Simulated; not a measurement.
What BLYP and CCSD(T) cost for AlSiH5S

AlSiH5S (SMILES [AlH2][SiH2]S) has 8 atoms, and is taken here as neutral and with spin multiplicity 1. A run at the CCSD(T)/def2-TZVPP level (196 basis functions) finished in 35 s, on 2 threads of an Arm Neoverse V1.

Neighbour distances include: Si–S 2.15 Å, Al–Si 2.46 Å, S–H 1.34 Å, Si–H 1.49 Å. Single points, computed with an electronic-structure code. Each run used 2 threads of an Arm Neoverse V1.

Method        Basis                       Energy (hartree)  Correlation energy (hartree)  HOMO–LUMO gap (eV)  Dipole (D)  Wall time  Notes
BLYP-D4       def2-TZVPP (196 functions)  −933.15065        –                             3.16                –           2.3 s
revPBE-D4     def2-TZVPP (196 functions)  −932.98077        –                             3.26                –           2.3 s
B97M-V        def2-TZVPP (196 functions)  −932.92251        –                             3.66                –           10 s
r²SCAN-D4     def2-TZVPP (196 functions)  −933.06603        –                             3.74                0.89        5.5 s      also forces
CAM-B3LYP-D4  def2-TZVPP (196 functions)  −933.17237        –                             7.44                –           3.3 s
HSE06-D4      def2-TZVPP (196 functions)  −932.75443        –                             4.41                –           3.4 s
PBE0-D4       def2-TZVPP (196 functions)  −932.77545        –                             5.18                –           3.0 s
PBE-QIDH      def2-TZVPP (196 functions)  −932.50972        –                             –                   –           5.5 s      15 frozen orbitals
MP2           def2-QZVPP (360 functions)  −931.77392        −0.41554                      –                   –           18 s       15 frozen orbitals
RPA@PBE       def2-TZVPP (196 functions)  −932.02780        −0.74206                      –                   –           4.5 s      15 frozen orbitals
CCSD(T)       def2-TZVPP (196 functions)  −931.78786        −0.45684                      –                   –           35 s       15 frozen orbitals

On like hardware and at like settings, PBE-QIDH/def2-TZVPP took about 2.4 times as long as BLYP-D4/def2-TZVPP, RPA@PBE/def2-TZVPP about 2.0 times and CCSD(T)/def2-TZVPP about 15 times. No ratio to BLYP-D4/def2-TZVPP is drawn for r²SCAN-D4/def2-TZVPP or MP2/def2-QZVPP, since the runs differ in settings.

The CCSD(T)/def2-TZVPP run was launched with:
    dft run in.yaml --threads 2 --pin off --events-out ev --progress --plain --max-ram 4352MiB

Each time is the wall time of a single run on a shared host, where other jobs can slow it. The program was a development build of December 2026, and later builds may differ in speed. Unless noted, its times include a search for a lower state from other starts. The results hold for the settings shown, and need not be converged.
